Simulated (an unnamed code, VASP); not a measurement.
# BaThO3 at 4 levels of theory: results, times and hardware

The system is a crystal of composition BaThO3. A run at the HSE06 level (5 atoms, 4×4×4 k mesh) finished in 9.7 s in the unnamed code, on 4 threads of an AMD EPYC 9R45 (Zen 5).

Cell: 5 atoms, space group Pm-3m, edges of 4.593 Å, angles of 90°, 19.38 Å³ per atom. Single points with forces and stress, computed with the unnamed code. Settings: no spin polarisation. Hardware for each run: 4 threads of an AMD EPYC 9R45 (Zen 5).
- PBE (plane waves to 420 eV with PAW; 6×6×6 mesh): 0.41 s; gap 3.21 eV, pressure 0.0 GPa
- r²SCAN (plane waves to 500 eV with PAW; 6×6×6 mesh; also populations and fields on a grid): 1.2 s; gap 3.74 eV, pressure −1.4 GPa
- HSE06 (plane waves to 420 eV with PAW; 4×4×4 mesh; also populations and fields on a grid): 9.7 s; gap 4.61 eV, pressure −2.2 GPa

No ratio to PBE is drawn for r²SCAN or HSE06, since the runs differ in settings.

Another cell: 5 atoms, space group Pm-3m, edges of 4.480 Å, angles of 90°, 17.98 Å³ per atom. Single points, computed with VASP 6.6.1. Settings: no spin polarisation.
- PBE (plane waves to 600 eV with PAW (Ba_sv, O, Th); 6×6×6 mesh): gap 2.96 eV, pressure 10.2 GPa
- r²SCAN (plane waves to 800 eV with PAW (Ba_sv, O, Th); 4×4×4 mesh): gap 3.37 eV, pressure 9.0 GPa
- r²SCAN0 (plane waves to 800 eV with PAW (Ba_sv, O, Th); 4×4×4 mesh): gap 5.38 eV, pressure 7.9 GPa

The HSE06 run was launched with `dft run input.yaml --threads 4 --pin off --max-ram 8192MiB --backend cpu --events-out ev --progress --plain --runs-dir out`.

Each time is the wall time of a single run on a host shared with other jobs, which makes it rough. The times of the unnamed code are those of a development build of December 2026. Gaps are read on the k mesh, which can miss the band edges. The results hold for the settings shown, and need not be converged.
